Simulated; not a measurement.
# How long does CCSD(T) take for CH2BSi?

CH2BSi (SMILES [BH]C#[SiH]) has 5 atoms, and is taken here as neutral and with spin multiplicity 2. A run at the CCSD(T)/def2-TZVPP level (132 basis functions) took 22 s, on 2 threads of an AMD EPYC 7B13 (Zen 3). Every run below took under a minute.

Neighbour distances: Si–C 1.69 Å, B–C 1.36 Å, Si–H 1.51 Å, B–H 1.17 Å. Single points, run with an electronic-structure code. Settings: def2-TZVPP (132 functions); unrestricted. Hardware for each run: 2 threads of an AMD EPYC 7B13 (Zen 3).

| Method | Energy (hartree) | Correlation energy (hartree) | Wall time | Notes |
| --- | --- | --- | --- | --- |
| PBE-D4 | −353.29713 | – | 1.4 s |  |
| r²SCAN-D4 | −353.46745 | – | 4.2 s |  |
| B3LYP-D4 | −353.57038 | – | 2.0 s |  |
| PBE0-D4 | −353.32498 | – | 2.8 s |  |
| ωB97M-V | −353.47982 | – | 8.0 s |  |
| CCSD(T) | −352.92337 | −0.38568 | 22 s | 7 frozen orbitals |

No ratio to PBE-D4 is drawn for the higher levels, because of different settings or searches for a lower state.

The CCSD(T) run was launched with `dft run in.yaml --threads 2 --pin off --events-out ev --progress --plain --max-ram 4352MiB`.

Times are wall-clock times, each measured once on a shared host, where other jobs can slow it. The times of the program are those of a development build of December 2026. Unless noted, its times include a search for a lower state from other starts. Results belong to these settings; their convergence is not shown here.
